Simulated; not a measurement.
Timings for C6H6F2: r²SCAN, CCSD(T) and more

C6H6F2 (SMILES FC1=CCC2(F)CC12) has 14 atoms, and is taken here as neutral and with spin multiplicity 1. A run at the CCSD(T)/def2-SVP level (142 basis functions) took 33 s, on 4 threads of an Arm Neoverse V1.

Neighbour distances: C–F 1.33 to 1.36 Å, C–C 1.34 to 1.53 Å, C–H 1.09 to 1.11 Å. Single points, computed with an electronic-structure code. Each one ran with 4 threads of an Arm Neoverse V1.

Method   Basis                       Energy (hartree)  Correlation energy (hartree)  Wall time  Notes
MP2      def2-TZVPP (332 functions)  −431.13929        −1.45748                      8.7 s      8 frozen orbitals
CCSD(T)  def2-SVP (142 functions)    −430.42944        −1.24983                      33 s       8 frozen orbitals

No cost ratio is given, since the runs differ in settings.

Another geometry was used too. Neighbour distances: C–F 1.34 to 1.36 Å, C–C 1.33 to 1.52 Å, C–H 1.07 to 1.09 Å. Single point, run with an electronic-structure code. Settings: def2-SVP (142 functions); no search from other starts. r²SCAN-D4 took 1.9 s on 4 threads of an Arm Neoverse V1. Result: energy −431.32794 hartree.

The CCSD(T)/def2-SVP run was launched with:
    dft run input.yaml --threads 4 --pin off --max-ram 7830MiB --events-out events.jsonl --progress --plain --runs-dir runs

Times are wall-clock times, each measured once on a shared host, where other jobs can slow it. The times of the program are those of a development build of December 2026. Unless noted, its times include a search for a lower state from other starts. The results hold for the settings shown, and need not be converged.
